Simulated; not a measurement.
What PBE and r²SCAN cost for ReTeCl2

The system is a crystal of composition ReTeCl2. A run at the r²SCAN level (4 atoms, 10×10×4 k mesh) needed 1.7 min, on 1 thread of an Arm Neoverse V2.

Cell: 4 atoms, space group P4/mmm, edges of 3.904, 3.904 and 8.607 Å, angles of 90°, 32.80 Å³ per atom. Single points with forces, stress and populations, computed with an electronic-structure code. Settings: a 10×10×4 k mesh; spin-polarised. Each one ran with 1 thread of an Arm Neoverse V2.

Method  Basis        Gap (eV)  Pressure (GPa)  Largest force (eV/Å)  Net moment (μB)  Wall time  Notes
PBE     PAW, 420 eV  none      0.0             0.002                 1.81             2.0 min    also bands on a path, DOS, Bader charges and fields on a grid
r²SCAN  PAW, 500 eV  none      −0.4            0.035                 2.27             1.7 min

No cost ratio is given, since the runs differ in settings.

The r²SCAN run was launched with:
    dft run input.yaml --threads 1 --pin off --max-ram 2560MiB --backend cpu --events-out ev --progress --plain --runs-dir out

Each time is the wall time of a single run on a host shared with other jobs, which makes it rough. The program was a development build of December 2026, and later builds may differ in speed. With spin, its times can include a search for a lower state. Some runs may not have reached the lowest state. The results hold for the settings shown, and need not be converged.
